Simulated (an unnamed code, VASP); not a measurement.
# La2ScAs3 at 2 levels of theory: results, times and hardware

The system is a crystal of composition La2ScAs3. A relaxation of cell and atoms at the r²SCAN+rVV10 level (6 atoms, 6×6×2 k mesh) took 49 s in the unnamed code, on 2 threads of an Intel Xeon 6975P-C (Granite Rapids).

Starting cell: 6 atoms, space group P-3m1, edges of 4.172, 4.172 and 10.119 Å, angles of 90°, 90° and 120°, 25.43 Å³ per atom. Relaxation of cell and atoms, computed with the unnamed code. Further output: fields on a grid. Settings: plane waves to 500 eV with PAW; a 6×6×2 k mesh; no spin polarisation. r²SCAN+rVV10 took 49 s on 2 threads of an Intel Xeon 6975P-C (Granite Rapids). Result: relaxed volume 26.19 Å³/atom, no gap.

The cell is the same as at the start above. Single point with forces and stress, computed with VASP 6.6.1. Settings: plane waves to 520 eV with PAW (As, La, Sc_sv); a 6×6×2 k mesh; no spin polarisation; PBEsol. Result: no gap, pressure 0.1 GPa, largest force 0.010 eV/Å.

The r²SCAN+rVV10 run was launched with `dft run input.yaml --threads 2 --pin off --max-ram 2211MiB --backend cpu --events-out ev --progress --plain --runs-dir out`.

Each time is the wall time of a single run on a host shared with other jobs, which makes it rough. The unnamed code was a development build of December 2026, and later builds may differ in speed. The results hold for the settings shown, and need not be converged.
